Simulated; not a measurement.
SnHO: results and run times by method

SnHO (SMILES [OH+]=[Sn]) has 3 atoms, and is taken here with a charge of +1 and with spin multiplicity 1. A run at the CCSD(T)/def2-TZVPP level (95 basis functions) took 12 s, on 1 thread of an AMD EPYC (Zen 3).

Neighbour distances: Sn–O 1.89 Å, O–H 0.97 Å. Single points, computed with an electronic-structure code. Settings: core potential. Hardware for each run: 1 thread of an AMD EPYC (Zen 3).

Method   Basis                       Energy (hartree)  Correlation energy (hartree)  HOMO–LUMO gap (eV)  Wall time  Notes
PBE0     def2-TZVPD (105 functions)  −289.84070        –                             6.83                5.1 s      also forces
CCSD(T)  def2-TZVPP (95 functions)   −289.14610        −0.53354                      –                   12 s       5 frozen orbitals

No ratio is drawn from the two times, since the runs differ in settings.

Another geometry was used too. Neighbour distances: Sn–O 1.94 Å, O–H 0.98 Å. Single point, computed with an electronic-structure code. Settings: def2-SVP (45 functions); no search from other starts; core potential. r²SCAN-D4 took 1.9 s on 1 thread of an AMD EPYC (Zen 3). Result: energy −289.85057 hartree, HOMO–LUMO gap 4.61 eV.

The CCSD(T)/def2-TZVPP run was launched with:
    dft run input.yaml --threads 1 --pin off --max-ram 2610MiB --events-out events.jsonl --progress --plain --runs-dir runs

Each time is the wall time of a single run on a host shared with other jobs, which makes it rough. The times of the program are those of a development build of December 2026. Unless noted, its times include a search for a lower state from other starts. The results hold for the settings shown, and need not be converged.
